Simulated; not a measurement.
# C4H5FN2 at 3 levels of theory: results, times and hardware

C4H5FN2 (SMILES Nn1ccc(F)c1) has 12 atoms, and is taken here as neutral and with spin multiplicity 1. A run at the CCSD(T)/def2-SVP level (123 basis functions) finished in 47 s, on 2 threads of an Intel Xeon at 2.5 GHz (Skylake/Cascade Lake). Every run below took under a minute.

Neighbour distances include: C–F 1.33 Å, N–N 1.39 Å, C–N 1.37 to 1.38 Å, C–C 1.38 to 1.42 Å. Single points, computed with an electronic-structure code. Each run used 2 threads of an Intel Xeon at 2.5 GHz (Skylake/Cascade Lake).

| Method | Basis | Energy (hartree) | Correlation energy (hartree) | Wall time | Notes |
| --- | --- | --- | --- | --- | --- |
| MP2 | def2-TZVPP (287 functions) | −364.08474 | −1.29391 | 23 s | 7 frozen orbitals |
| CCSD(T) | def2-SVP (123 functions) | −363.48291 | −1.11153 | 47 s | 7 frozen orbitals |

No cost ratio is given, since the runs differ in settings.

Another geometry was used too. Neighbour distances include: C–F 1.34 Å, N–N 1.39 Å, C–N 1.36 Å, C–C 1.37 to 1.40 Å. Single point, run with an electronic-structure code. Settings: def2-SVP (123 functions); no search from other starts. r²SCAN-D4 took 5.4 s on 2 threads of an Intel Xeon at 2.5 GHz (Skylake/Cascade Lake). Result: energy −364.25639 hartree, HOMO–LUMO gap 5.33 eV.

The CCSD(T)/def2-SVP run was launched with `dft run input.yaml --threads 2 --pin off --max-ram 5220MiB --events-out events.jsonl --progress --plain --runs-dir runs`.

Times are wall-clock times, each measured once on a host shared with other jobs, which makes it rough. The times of the program are those of a development build of December 2026. Unless noted, its times include a search for a lower state from other starts. Results belong to these settings; their convergence is not shown here.
